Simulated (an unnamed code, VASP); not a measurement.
# How long does r²SCAN take for MgH8O4Cl2?

The system is a disordered cell of composition MgH8O4Cl2. A relaxation of the atoms at the r²SCAN-D3(BJ) level (15 atoms, 1×1×1 k mesh) finished in 2.5 min in the unnamed code, on 1 thread of an Arm Neoverse V1.

Starting cell: 15 atoms, edges of 5.708 Å, angles of 90°, 12.40 Å³ per atom. Relaxation of the atoms, computed with the unnamed code. Settings: plane waves to 500 eV with PAW; a 1×1×1 k mesh; no spin polarisation. r²SCAN-D3(BJ) took 2.5 min on 1 thread of an Arm Neoverse V1. Result: gap 4.67 eV.

Cell: 15 atoms, edges of 5.708 Å, angles of 90°, 12.40 Å³ per atom. Its atoms' positions may differ from those above. Single point with forces, stress and fields on a grid, computed with VASP 6.6.1. Settings: plane waves to 520 eV with PAW (Cl, H, Mg, O); a 1×1×1 k mesh; no spin polarisation; PBE-D3(BJ). Result: pressure 1.0 GPa, largest force 0.214 eV/Å.

The r²SCAN-D3(BJ) run was launched with `dft run input.yaml --threads 1 --pin off --max-ram 3072MiB --backend cpu --events-out ev --progress --plain --runs-dir out`.

Times are wall-clock times, each measured once on a host shared with other jobs, which makes it rough. The unnamed code was a development build of December 2026, and later builds may differ in speed. Gaps lie between the cell's highest filled and lowest empty level on the k mesh. The 1×1×1 mesh is coarse, and a denser one would cost more. The results hold for the settings shown, and need not be converged.
